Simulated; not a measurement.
# How long does CCSD(T) take for Si2HF5?

Si2HF5 (SMILES F[SiH](F)[Si](F)(F)F) has 8 atoms, and is taken here as neutral and with spin multiplicity 1. A run at the CCSD(T)/def2-TZVPP level (253 basis functions) took 94 s, on 4 threads of an AMD EPYC 9R45 (Zen 5). Every run below took under five minutes.

Neighbour distances: Si–Si 2.35 Å, Si–F 1.58 to 1.59 Å, Si–H 1.48 Å. Single points, computed with an electronic-structure code. Hardware for each run: 4 threads of an AMD EPYC 9R45 (Zen 5).

| Method | Basis | Energy (hartree) | Correlation energy (hartree) | HOMO–LUMO gap (eV) | Dipole (D) | Wall time | Notes |
| --- | --- | --- | --- | --- | --- | --- | --- |
| LDA | def2-TZVPP (253 functions) | −1073.92223 | – | 6.03 | – | 0.60 s |  |
| revPBE-D4 | def2-TZVPP (253 functions) | −1079.09975 | – | 6.27 | – | 0.85 s |  |
| B97M-V | def2-TZVPP (253 functions) | −1079.06406 | – | 6.69 | – | 3.1 s |  |
| r²SCAN-D4 | def2-TZVPP (253 functions) | −1079.14442 | – | 6.84 | 1.32 | 1.8 s | also forces |
| HSE06-D4 | def2-TZVPP (253 functions) | −1078.64529 | – | 7.72 | – | 1.5 s |  |
| PBE0-D4 | def2-TZVPP (253 functions) | −1078.67820 | – | 8.50 | – | 1.3 s |  |
| r²SCAN0-D4 | def2-TZVPP (253 functions) | −1079.07035 | – | 8.91 | – | 2.0 s |  |
| B2PLYP | def2-TZVPP (253 functions) | −1078.90492 | – | – | – | 2.5 s | 15 frozen orbitals |
| MP2 | def2-QZVPP (455 functions) | −1077.89814 | −1.60447 | – | – | 7.5 s | 15 frozen orbitals |
| RPA@PBE | def2-TZVPP (253 functions) | −1078.36128 | −2.21041 | – | – | 2.0 s | 15 frozen orbitals |
| CCSD(T) | def2-TZVPP (253 functions) | −1077.76844 | −1.51839 | – | – | 94 s | 15 frozen orbitals |

At the same numerical settings on the same kind of machine, B2PLYP/def2-TZVPP took about 0.80 times as long as B97M-V/def2-TZVPP, RPA@PBE/def2-TZVPP about 0.65 times and CCSD(T)/def2-TZVPP about 30 times. A ratio under one can come from fewer iterations or a quieter host. No ratio to B97M-V/def2-TZVPP is drawn for MP2/def2-QZVPP, since the runs differ in settings.

The CCSD(T)/def2-TZVPP run was launched with `dft run in.yaml --threads 4 --pin off --events-out ev --progress --plain --max-ram 10444MiB`.

Each time is the wall time of a single run on a host shared with other jobs, which makes it rough. The program was a development build of December 2026, and later builds may differ in speed. Unless noted, its times include a search for a lower state from other starts. Results belong to these settings; their convergence is not shown here.
